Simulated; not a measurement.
# What r²SCAN and CCSD(T) cost for C4H5BO

C4H5BO (SMILES BCC#CC=O) has 11 atoms, and is taken here as neutral and with spin multiplicity 1. A run at the CCSD(T)/def2-SVP level (109 basis functions) needed 12 s, on 2 threads of an Intel Xeon Platinum 8259CL (Cascade Lake).

Neighbour distances include: C–O 1.21 Å, C–C 1.22 to 1.45 Å, B–C 1.57 Å, C–H 1.11 to 1.12 Å. Single points, run with an electronic-structure code. Each run used 2 threads of an Intel Xeon Platinum 8259CL (Cascade Lake).

| Method | Basis | Energy (hartree) | Correlation energy (hartree) | Wall time | Notes |
| --- | --- | --- | --- | --- | --- |
| MP2 | def2-TZVPP (256 functions) | −254.87702 | −0.94511 | 8.1 s | 6 frozen orbitals |
| CCSD(T) | def2-SVP (109 functions) | −254.48798 | −0.84577 | 12 s | 6 frozen orbitals |

No ratio is drawn from the two times, since the runs differ in settings.

Another geometry was used too. Neighbour distances include: C–O 1.20 Å, C–C 1.21 to 1.44 Å, B–C 1.58 Å, C–H 1.10 to 1.11 Å. Single point, computed with an electronic-structure code. Settings: def2-SVP (109 functions); no search from other starts. r²SCAN-D4 took 1.6 s on 2 threads of an Intel Xeon Platinum 8259CL (Cascade Lake). Result: energy −255.05175 hartree, HOMO–LUMO gap 3.55 eV.

The CCSD(T)/def2-SVP run was launched with `dft run input.yaml --threads 2 --pin off --max-ram 5220MiB --events-out events.jsonl --progress --plain --runs-dir runs`.

Each time is the wall time of a single run on a shared host, where other jobs can slow it. The times of the program are those of a development build of December 2026. Unless noted, its times include a search for a lower state from other starts. Results belong to these settings; their convergence is not shown here.
